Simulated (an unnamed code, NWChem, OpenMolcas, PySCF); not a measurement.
CH4O2 at 11 levels of theory: results, times and hardware

CH4O2 (SMILES OCO) has 7 atoms, and is taken here as neutral and with spin multiplicity 3, which need not be its ground state. A run at the CCSD(T)/def2-TZVP level (117 basis functions) needed 3.8 min in the unnamed code, on 1 thread of an Arm Neoverse V1.

Neighbour distances: C–O 1.40 Å, O–H 0.96 Å, C–H 1.09 to 1.10 Å. Single points, computed with the unnamed code. Settings: def2-TZVP (117 functions); unrestricted. Each run used 1 thread of an Arm Neoverse V1.

Method   Energy (hartree)  Correlation energy (hartree)  Wall time  Notes
BLYP     −190.73606        –                             23 s
SVWN5    −189.33250        –                             14 s
r²SCAN   −190.67255        –                             1.8 min
HF       −189.74745        –                             14 s
B3LYP    −190.77066        –                             47 s
BHLYP    −190.65854        –                             19 s
PBE0     −190.55677        –                             21 s
MP2      −190.34405        −0.59660                      11 s       3 frozen orbitals
CCSD(T)  −190.39826        −0.65080                      3.8 min    3 frozen orbitals

No ratio to BLYP is drawn for the higher levels, because of different settings or searches for a lower state. MP2 gives 92 % of the correlation energy of CCSD(T).

The geometry is the same as above. Single points, run with PySCF 2.14.0. Settings: def2-TZVP (117 functions); unrestricted.

Method  Energy (hartree)  Dipole (D)  Hardware                   Notes
PBE     −190.56840        2.18        1 thread, Arm Neoverse V2
r²SCAN  −190.67057        2.38        1 thread, Arm Neoverse V2
PBE0    −190.55164        2.30        1 thread, Arm Neoverse V2
B2PLYP  −190.61527        –           1 thread, Arm Neoverse V1  3 frozen orbitals

The geometry is the same as above. Single points, computed with OpenMolcas 26.06. Settings: def2-TZVP (117 functions); unrestricted. Hardware for each run: 1 thread of an Arm Neoverse V2.

Method  Energy (hartree)  Dipole (D)
PBE     −190.56784        3.46
r²SCAN  −190.67254        2.62
HF      −189.68383        3.59
B3LYP   −190.76735        2.21

The geometry is the same as above. Single points, run with NWChem 7.3.0. Settings: def2-TZVP (117 functions); unrestricted.

Method  Energy (hartree)  Correlation energy (hartree)  Dipole (D)  Hardware                                             Notes
PBE     −190.56839        –                             2.18        1 thread, Intel Xeon 6975P-C (Granite Rapids)
r²SCAN  −190.67055        –                             2.38        1 thread, Intel Xeon 6975P-C (Granite Rapids)
HF      −189.74745        –                             –           1 thread, Intel Xeon 6975P-C (Granite Rapids)
B3LYP   −190.76735        –                             2.21        1 thread, Intel Xeon Platinum 8259CL (Cascade Lake)
MP2     −190.34405        −0.59660                      –           1 thread, Intel Xeon 6975P-C (Granite Rapids)        3 frozen orbitals

The CCSD(T) run was launched with:
    dft run run.yaml --threads 1 --pin off --max-ram 3480MiB --events-out events.jsonl --progress --plain --runs-dir runs

Each time is the wall time of a single run on a shared host, where other jobs can slow it. The unnamed code was a development build of December 2026, and later builds may differ in speed. Unless noted, its times include a search for a lower state from other starts. The results hold for the settings shown, and need not be converged.
